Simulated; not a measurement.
# C2H9BSSi at 8 levels of theory: results, times and hardware

C2H9BSSi (SMILES CCBS[SiH3]) has 14 atoms, and is taken here as neutral and with spin multiplicity 1. A run at the CCSD(T)/def2-TZVPP level (303 basis functions) took 15 min, on 4 threads of an Arm Neoverse V1.

Neighbour distances include: Si–S 2.15 Å, B–S 1.79 Å, C–C 1.53 Å, B–C 1.56 Å. Single points, run with an electronic-structure code. Each one ran with 4 threads of an Arm Neoverse V1.

| Method | Basis | Energy (hartree) | Correlation energy (hartree) | HOMO–LUMO gap (eV) | Dipole (D) | Wall time | Notes |
| --- | --- | --- | --- | --- | --- | --- | --- |
| PBE-D4 | def2-TZVPP (303 functions) | −793.78596 | – | 4.75 | 0.51 | 3.6 s | also forces |
| r²SCAN-D4 | def2-TZVPP (303 functions) | −794.14417 | – | 5.31 | 0.61 | 7.0 s | also forces |
| B3LYP-D4 | def2-TZVPP (303 functions) | −794.33658 | – | 6.39 | 0.57 | 7.5 s | also forces |
| PBE0-D4 | def2-TZVPP (303 functions) | −793.87482 | – | 6.81 | – | 4.4 s |  |
| ωB97X-V | def2-TZVPP (303 functions) | −794.13385 | – | 11.24 | – | 11 s |  |
| B2PLYP | def2-TZVPP (303 functions) | −793.90852 | – | – | – | 8.0 s | 13 frozen orbitals |
| MP2 | def2-QZVPP (581 functions) | −793.07061 | −0.81094 | – | – | 36 s | 13 frozen orbitals |
| CCSD(T) | def2-TZVPP (303 functions) | −793.09588 | −0.86126 | – | – | 15 min | 13 frozen orbitals |

At the same numerical settings on the same kind of machine, r²SCAN-D4/def2-TZVPP took about 2.0 times as long as PBE-D4/def2-TZVPP, and B3LYP-D4/def2-TZVPP about 2.1 times. No ratio to PBE-D4/def2-TZVPP is drawn for the other higher levels, since the runs differ in settings.

The CCSD(T)/def2-TZVPP run was launched with `dft run in.yaml --threads 4 --pin off --events-out ev --progress --plain --max-ram 10444MiB`.

Each time is the wall time of a single run on a host shared with other jobs, which makes it rough. The program was a development build of December 2026, and later builds may differ in speed. Unless noted, its times include a search for a lower state from other starts. Results belong to these settings; their convergence is not shown here.
